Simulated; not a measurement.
# The cost of calculations on C2H6AlF

C2H6AlF has 10 atoms, and is taken here as neutral and with spin multiplicity 1. A run at the r²SCAN-D4/def2-SVP level (90 basis functions) finished in 2.8 s, on 1 thread of an Arm Neoverse V2. Every run below took under ten seconds.

Neighbour distances include: Al–C 1.95 to 1.97 Å, C–F 1.39 Å, C–C 1.63 Å, Al–H 1.55 Å. No bond of normal length joins C2H4AlF, H and H, which come within 0.83 Å. Single points, run with an electronic-structure code. Each run used 1 thread of an Arm Neoverse V2.
- r²SCAN-D4 (def2-SVP, 90 functions; no search from other starts): 2.8 s; energy −421.62422 hartree
- HF (STO-3G, 30 functions): 0.14 s; energy −415.17931 hartree

No cost ratio is given, since the runs differ in settings.

The r²SCAN-D4/def2-SVP run was launched with `dft run input.yaml --threads 1 --pin off --max-ram 2610MiB --events-out events.jsonl --progress --plain --runs-dir runs`.

Each time is the wall time of a single run on a host shared with other jobs, which makes it rough. The program was a development build of December 2026, and later builds may differ in speed. Unless noted, its times include a search for a lower state from other starts. The results hold for the settings shown, and need not be converged.
